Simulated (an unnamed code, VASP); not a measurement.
# How long does r²SCAN take for Ca2ZrSe4?

The system is a crystal of composition Ca2ZrSe4. A relaxation of cell and atoms at the r²SCAN+rVV10 level (7 atoms, 6×6×6 k mesh) needed 2.3 min in the unnamed code, on 4 threads of an Arm Neoverse V2.

Starting cell: 7 atoms, space group I-42m, edges of 6.905 Å, angles of 118.5°, 118.5° and 92.6°, 33.97 Å³ per atom. Relaxation of cell and atoms, run with the unnamed code. Settings: plane waves to 500 eV with PAW; a 6×6×6 k mesh; no spin polarisation. r²SCAN+rVV10 took 2.3 min on 4 threads of an Arm Neoverse V2. Result: relaxed volume 33.55 Å³/atom, gap 2.67 eV.

The cell is the same as at the start above. Single point with forces and stress, computed with VASP 6.6.1. Settings: plane waves to 500 eV with PAW (Ca_sv, Se, Zr_sv); a 6×6×6 k mesh; no spin polarisation; PBEsol. Result: gap 2.43 eV, pressure 0.1 GPa, largest force 0.016 eV/Å.

The r²SCAN+rVV10 run was launched with `dft run input.yaml --threads 4 --pin off --max-ram 4608MiB --backend cpu --events-out ev --progress --plain --runs-dir out`.

Each time is the wall time of a single run on a shared host, where other jobs can slow it. The unnamed code was a development build of December 2026, and later builds may differ in speed. Gaps are read on the k mesh, which can miss the band edges. Results belong to these settings; their convergence is not shown here.
